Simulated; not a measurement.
# The cost of calculations on Sn3

Sn3 has 3 atoms, and is taken here as neutral and with spin multiplicity 1. A run at the CCSD(T)/def2-TZVPP level (150 basis functions) needed 51 s, on 4 threads of an Arm Neoverse V1, building on an earlier run.

Neighbour distances: Sn–Sn 2.69 to 3.37 Å. Single points, run with an electronic-structure code. Settings: no search from other starts; core potential; started from an earlier run. Each one ran with 4 threads of an Arm Neoverse V1.

| Method | Basis | Energy (hartree) | Correlation energy (hartree) | HOMO–LUMO gap (eV) | Wall time | Notes |
| --- | --- | --- | --- | --- | --- | --- |
| PBE-D4 | def2-TZVP (150 functions) | −642.95890 | – | 0.75 | 1.3 s |  |
| revPBE-D4 | def2-TZVP (150 functions) | −643.10487 | – | 0.77 | 1.3 s |  |
| r²SCAN-D4 | def2-TZVP (150 functions) | −643.18567 | – | 0.91 | 3.0 s |  |
| HF | def2-TZVP (150 functions) | −640.07321 | – | 5.65 | 1.9 s |  |
| BHLYP-D4 | def2-TZVP (150 functions) | −642.73876 | – | 3.24 | 2.2 s |  |
| LC-ωPBE | def2-TZVP (150 functions) | −642.97884 | – | 5.58 | 3.0 s |  |
| ωB97X-V | def2-TZVP (150 functions) | −642.85094 | – | 5.40 | 6.0 s |  |
| MP2 | def2-TZVP (150 functions) | −641.01181 | −0.93858 | – | 2.6 s | 12 frozen orbitals |
| RPA@PBE | def2-TZVP (150 functions) | −641.27634 | −1.25159 | – | 4.1 s | 12 frozen orbitals |
| CCSD(T) | def2-TZVPP (150 functions) | −641.00928 | −0.93605 | – | 51 s | 12 frozen orbitals |

No ratio to PBE-D4/def2-TZVP is drawn for the higher levels, because of different settings or a start from an earlier run.

The CCSD(T)/def2-TZVPP run was launched with `dft run in.yaml --threads 4 --pin off --events-out ev --progress --plain --max-ram 3916MiB`.

Times are wall-clock times, each measured once on a host shared with other jobs, which makes it rough. The times of the program are those of a development build of December 2026. The results hold for the settings shown, and need not be converged.
